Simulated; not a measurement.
# What MP2 and CCSD(T) cost for WN2H2ClF

WN2H2ClF has 7 atoms, and is taken here as neutral and with spin multiplicity 1. A run at the CCSD(T)/def2-SVP level (102 basis functions) needed 8.4 s, on 2 threads of an Intel Xeon 6975P-C (Granite Rapids).

Neighbour distances: W–Cl 2.29 Å, W–F 1.88 Å, W–N 1.66 to 1.91 Å, N–H 1.02 Å. Single points, run with an electronic-structure code. Settings: core potential. Each run used 2 threads of an Intel Xeon 6975P-C (Granite Rapids).
- MP2 (def2-TZVPP, 219 functions; 8 frozen orbitals): 3.9 s; energy −737.00960 hartree, correlation energy −1.38303 hartree
- CCSD(T) (def2-SVP, 102 functions; 8 frozen orbitals): 8.4 s; energy −736.22979 hartree, correlation energy −1.05289 hartree

No cost ratio is given, since the runs differ in settings.

The CCSD(T)/def2-SVP run was launched with `dft run input.yaml --threads 2 --pin off --max-ram 5220MiB --events-out events.jsonl --progress --plain --runs-dir runs`.

Times are wall-clock times, each measured once on a host shared with other jobs, which makes it rough. The program was a development build of December 2026, and later builds may differ in speed. Unless noted, its times include a search for a lower state from other starts. Results belong to these settings; their convergence is not shown here.
